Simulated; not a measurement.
# C3H10Si: results and run times by method

C3H10Si has 14 atoms, and is taken here with a charge of −1 and with spin multiplicity 2. A run at the PBE0-D4/def2-TZVPD level (244 basis functions) finished in 14 s, on 4 threads of an AMD EPYC 7B13 (Zen 3), building on an earlier run. Every run below took under a minute.

Neighbour distances: Si–C 1.89 to 1.90 Å, C–C 1.53 Å, Si–H 1.51 Å, C–H 1.11 Å. Single points, run with an electronic-structure code. Settings: def2-TZVPD (244 functions); unrestricted; no search from other starts; started from an earlier run. Each run used 4 threads of an AMD EPYC 7B13 (Zen 3).
- PBE-D4: 9.0 s; energy −409.52877 hartree
- r²SCAN-D4: 16 s; energy −409.74057 hartree
- PBE0-D4: 14 s; energy −409.57731 hartree

No ratio to PBE-D4 is drawn for r²SCAN-D4 or PBE0-D4, because of a start from an earlier run. The highest filled level lies above zero in at least one run, where the extra charge is then held only by the finite basis.

The PBE0-D4 run was launched with `dft run in.yaml --threads 4 --pin off --events-out ev --progress --plain --max-ram 3916MiB`.

Each time is the wall time of a single run on a shared host, where other jobs can slow it. The times of the program are those of a development build of December 2026. The results hold for the settings shown, and need not be converged.
